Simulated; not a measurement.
# Timings for C2H4OSi: PBE, CCSD(T) and more

C2H4OSi has 8 atoms, and is taken here as neutral and with spin multiplicity 1. A run at the CCSD(T)/def2-TZVPP level (191 basis functions) took 56 s, on 2 threads of an Arm Neoverse V2. Every run below took under a minute.

Neighbour distances include: Si–O 1.66 Å, Si–C 1.69 to 2.16 Å, C–O 1.47 Å, C–C 1.53 Å. Single points, run with an electronic-structure code. Settings: def2-TZVPP (191 functions). Each run used 2 threads of an Arm Neoverse V2.

| Method | Energy (hartree) | Correlation energy (hartree) | HOMO–LUMO gap (eV) | Wall time | Notes |
| --- | --- | --- | --- | --- | --- |
| PBE-D4 | −443.01263 | – | – | 2.0 s |  |
| r²SCAN-D4 | −443.22793 | – | – | 5.0 s |  |
| B3LYP-D4 | −443.36753 | – | – | 3.2 s |  |
| PBE0-D4 | −443.04291 | – | 5.17 | 3.2 s |  |
| ωB97M-V | −443.25845 | – | – | 10 s |  |
| CCSD(T) | −442.58822 | −0.73745 | – | 56 s | 8 frozen orbitals |

On like hardware and at like settings, r²SCAN-D4 took about 2.4 times as long as PBE-D4, ωB97M-V about 4.9 times and CCSD(T) about 27 times.

The CCSD(T) run was launched with `dft run in.yaml --threads 2 --pin off --events-out ev --progress --plain --max-ram 4352MiB`.

Times are wall-clock times, each measured once on a shared host, where other jobs can slow it. The times of the program are those of a development build of December 2026. Unless noted, its times include a search for a lower state from other starts. The results hold for the settings shown, and need not be converged.
